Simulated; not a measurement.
# ZnIn2Cl4 at 2 levels of theory: results, times and hardware

The system is a crystal of composition ZnIn2Cl4. A run at the r²SCAN level (7 atoms, 4×4×4 k mesh) finished in 47 s, on 1 thread of an Intel Xeon 6975P-C (Granite Rapids), building on an earlier run. Every run below took under a minute.

Cell: 7 atoms, space group F-43m, edges of 8.435 Å, angles of 60°, 60.62 Å³ per atom. Single points with analysis of states, computed with an electronic-structure code. Settings: a 4×4×4 k mesh; no spin polarisation; started from an earlier run. Each one ran with 1 thread of an Intel Xeon 6975P-C (Granite Rapids).
- PBE (plane waves to 420 eV with PAW): 23 s; gap 1.11 eV
- r²SCAN (plane waves to 500 eV with PAW): 47 s; gap 1.33 eV

No cost ratio is given, since the runs differ in settings.

The r²SCAN run was launched with `dft run input.yaml --threads 1 --pin off --max-ram 2560MiB --backend cpu --events-out ev --progress --plain --runs-dir out`.

Times are wall-clock times, each measured once on a shared host, where other jobs can slow it. The program was a development build of December 2026, and later builds may differ in speed. Gaps are read on the k mesh, which can miss the band edges. The results hold for the settings shown, and need not be converged.
